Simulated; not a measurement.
The cost of calculations on CH3AlSe

CH3AlSe has 6 atoms, and is taken here with a charge of +1 and with spin multiplicity 2. A run at the CCSD(T)/def2-TZVPP level (163 basis functions) took 2.1 min, on 2 threads of an Arm Neoverse V1. Every run below took under five minutes.

Neighbour distances include: Al–Se 2.24 Å, C–Se 2.07 Å, Al–C 1.92 Å, Al–H 1.57 Å. Single points, run with an electronic-structure code. Settings: unrestricted. Each one ran with 2 threads of an Arm Neoverse V1.

Method     Basis                       Energy (hartree)  Correlation energy (hartree)  Wall time  Notes
PBE-D4     def2-TZVPP (163 functions)  −2683.04215       –                             12 s
r²SCAN-D4  def2-TZVPP (163 functions)  −2683.52840       –                             20 s
B3LYP-D4   def2-TZVPP (163 functions)  −2683.65532       –                             17 s
PBE0-D4    def2-TZVPP (163 functions)  −2683.14623       –                             9.0 s
ωB97M-V    def2-TZVPP (163 functions)  −2683.41688       –                             46 s
B2PLYP     def2-TZVPP (163 functions)  −2683.05687       –                             13 s       15 frozen orbitals
MP2        def2-QZVPP (306 functions)  −2681.95247       −0.78475                      56 s       15 frozen orbitals
CCSD(T)    def2-TZVPP (163 functions)  −2681.62874       −0.51710                      2.1 min    15 frozen orbitals

No ratio to PBE-D4/def2-TZVPP is drawn for the higher levels, because of different settings or searches for a lower state.

The CCSD(T)/def2-TZVPP run was launched with:
    dft run in.yaml --threads 2 --pin off --events-out ev --progress --plain --max-ram 4352MiB

Each time is the wall time of a single run on a host shared with other jobs, which makes it rough. The program was a development build of December 2026, and later builds may differ in speed. Unless noted, its times include a search for a lower state from other starts. The results hold for the settings shown, and need not be converged.
